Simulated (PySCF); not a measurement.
# C4H4ClP3: results and run times by method

C4H4ClP3 (SMILES Cc1pcpc(Cl)p1) has 12 atoms, and is taken here as neutral and with spin multiplicity 1. An NMR calculation at the HSE06/pcSseg-1 level (184 basis functions) finished in 1.9 min in PySCF, on 1 thread of an Intel Xeon Platinum 8259CL (Cascade Lake). Every run below took under five minutes.

Neighbour distances: C–Cl 1.75 Å, C–P 1.73 to 1.74 Å, C–C 1.51 Å, C–H 1.09 Å. NMR calculations, run with PySCF 2.14.0 (with in-house routines). Settings: density fitting. Each one ran with 1 thread of an Intel Xeon Platinum 8259CL (Cascade Lake).

| Method | Basis | Mean C shielding (ppm) | Mean H shielding (ppm) | HOMO–LUMO gap (eV) | Wall time |
| --- | --- | --- | --- | --- | --- |
| OPBE | 6-311G** (200 functions) | 40.4 | 26.56 | 3.04 | 86 s |
| HSE06 | pcSseg-1 (184 functions) | 20.7 | 26.41 | 3.81 | 1.9 min |
| PBE0 | pcSseg-1 (184 functions) | 21.9 | 26.40 | 4.55 | 78 s |

No ratio to OPBE/6-311G** is drawn for HSE06/pcSseg-1 or PBE0/pcSseg-1, since the runs differ in settings.

Each time is the wall time of a single run on a host shared with other jobs, which makes it rough. Results belong to these settings; their convergence is not shown here.
